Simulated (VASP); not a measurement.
# How long does HSE06 take for Zn8Ga7Al9O32?

The system is a periodic cell of composition Zn8Ga7Al9O32. A run at the HSE06 level (56 atoms, 1×1×1 k mesh) finished in 16 min in VASP, with 4 MPI ranks on an AMD EPYC 7R43 (Zen 3).

Cell: 56 atoms, space group P1, edges of 8.201 Å, angles of 90°, 9.85 Å³ per atom. Single points with forces and stress, run with VASP 6.6.1. Settings: no spin polarisation.

| Method | Basis | k mesh | Gap (eV) | Pressure (GPa) | Largest force (eV/Å) | Wall time | Hardware | Notes |
| --- | --- | --- | --- | --- | --- | --- | --- | --- |
| PBEsol | PAW (Al, Ga_d, O, Zn), 600 eV | 1×1×1 shifted | 4.33 | 0.4 | 0.062 | 41 min | 1 MPI rank, Intel Xeon Platinum 8259CL (Cascade Lake) | symmetry off |
| HSE06 | PAW (Al, Ga_d, O, Zn), 520 eV | 1×1×1 | 5.26 | −0.4 | 0.320 | 16 min | 4 MPI ranks, AMD EPYC 7R43 (Zen 3) | PRECFOCK = Fast; also fields on a grid |

No cost ratio is given, since the runs differ in hardware and settings. The time of HSE06 includes a first step with PBE, which took 2.0 min.

Each step of the HSE06 run was launched with `mpirun -np 4 vasp_gam > vasp.out`.

Times are wall-clock times, each measured once on a host shared with other jobs, which makes it rough. Gaps are read on the k mesh, which can miss the band edges. The 1×1×1 mesh is coarse, and a denser one would cost more. Results belong to these settings; their convergence is not shown here.
